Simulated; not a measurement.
# What PBE and r²SCAN cost for Pt3S2F2

The system is a crystal of composition Pt3S2F2. A run at the r²SCAN level (7 atoms, 6×6×6 k mesh) finished in 29 s, on 1 thread of an Intel Xeon 6975P-C (Granite Rapids). Every run below took under five minutes.

Cell: 7 atoms, space group Cmm2, edges of 5.102, 5.102 and 5.071 Å, angles of 90°, 90° and 92.4°, 18.84 Å³ per atom. Single points with forces and stress, computed with an electronic-structure code. Settings: a 6×6×6 k mesh; no spin polarisation. Each run used 1 thread of an Intel Xeon 6975P-C (Granite Rapids).

| Method | Basis | Gap (eV) | Pressure (GPa) | Largest force (eV/Å) | Wall time | Notes |
| --- | --- | --- | --- | --- | --- | --- |
| PBE | PAW, 420 eV | none | 0.0 | 0.007 | 1.9 min | also bands on a path, DOS, Bader charges, populations and fields on a grid |
| r²SCAN | PAW, 500 eV | none | −3.5 | 0.195 | 29 s |  |

No ratio is drawn from the two times, since the runs differ in settings.

The r²SCAN run was launched with `dft run input.yaml --threads 1 --pin off --max-ram 2560MiB --backend cpu --events-out ev --progress --plain --runs-dir out`.

Each time is the wall time of a single run on a shared host, where other jobs can slow it. The program was a development build of December 2026, and later builds may differ in speed. The results hold for the settings shown, and need not be converged.
